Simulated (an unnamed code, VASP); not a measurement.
# The cost of calculations on MgGeAs2

The system is a crystal of composition MgGeAs2. A relaxation of cell and atoms at the r²SCAN+rVV10 level (4 atoms, 8×8×8 k mesh) finished in 82 s in the unnamed code, on 2 threads of an Arm Neoverse V1.

Starting cell: 4 atoms, space group R-3m, edges of 7.130 Å, angles of 29.7°, 19.68 Å³ per atom. Relaxation of cell and atoms, computed with the unnamed code. Further output: fields on a grid. Settings: plane waves to 500 eV with PAW; an 8×8×8 k mesh; no spin polarisation. r²SCAN+rVV10 took 82 s on 2 threads of an Arm Neoverse V1. Result: relaxed volume 19.73 Å³/atom, no gap.

Starting cell: 8 atoms, space group P1, edges of 7.077, 7.094 and 14.185 Å, angles of 30.2°, 29.2° and 29.7°, 19.32 Å³ per atom. Relaxation of cell and atoms, computed with VASP 6.6.1. Settings: plane waves to 600 eV with PAW (As, Ge_d, Mg); a 6×6×4 k mesh; no spin polarisation; PBEsol. Result: relaxed volume 19.74 Å³/atom, no gap.

The r²SCAN+rVV10 run was launched with `dft run input.yaml --threads 2 --pin off --max-ram 2211MiB --backend cpu --events-out ev --progress --plain --runs-dir out`.

Times are wall-clock times, each measured once on a host shared with other jobs, which makes it rough. The times of the unnamed code are those of a development build of December 2026. Results belong to these settings; their convergence is not shown here.
